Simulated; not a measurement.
# The cost of calculations on C4H8MoO4S

C4H8MoO4S has 18 atoms, and is taken here with a charge of −1 and with spin multiplicity 2. A run at the MP2/def2-SVPD level (297 basis functions) finished in 33 s, on 4 threads of an Arm Neoverse V1, building on an earlier run. Every run below took under a minute.

Neighbour distances include: Mo–S 2.16 Å, Mo–O 1.96 to 1.97 Å, Mo–C 2.84 Å, C–O 1.40 Å. Single points, computed with an electronic-structure code. Settings: unrestricted; no search from other starts; core potential; started from an earlier run. Hardware for each run: 4 threads of an Arm Neoverse V1.

| Method | Basis | Energy (hartree) | Correlation energy (hartree) | Wall time | Notes |
| --- | --- | --- | --- | --- | --- |
| PBE-D4 | def2-SVPD (297 functions) | −923.70041 | – | 16 s |  |
| r²SCAN-D4 | def2-SVP (201 functions) | −924.06533 | – | 20 s | also forces |
| PBE0-D4 | def2-SVPD (297 functions) | −923.67643 | – | 34 s |  |
| MP2 | def2-SVPD (297 functions) | −922.25189 | −1.92726 | 33 s | 13 frozen orbitals |

No ratio to PBE-D4/def2-SVPD is drawn for r²SCAN-D4/def2-SVP, PBE0-D4/def2-SVPD or MP2/def2-SVPD, because of different settings or a start from an earlier run. The highest filled level lies above zero in at least one run, where the extra charge is then held only by the finite basis.

The MP2/def2-SVPD run was launched with `dft run in.yaml --threads 4 --pin off --events-out ev --progress --plain --max-ram 6963MiB`.

Times are wall-clock times, each measured once on a host shared with other jobs, which makes it rough. The program was a development build of December 2026, and later builds may differ in speed. The results hold for the settings shown, and need not be converged.
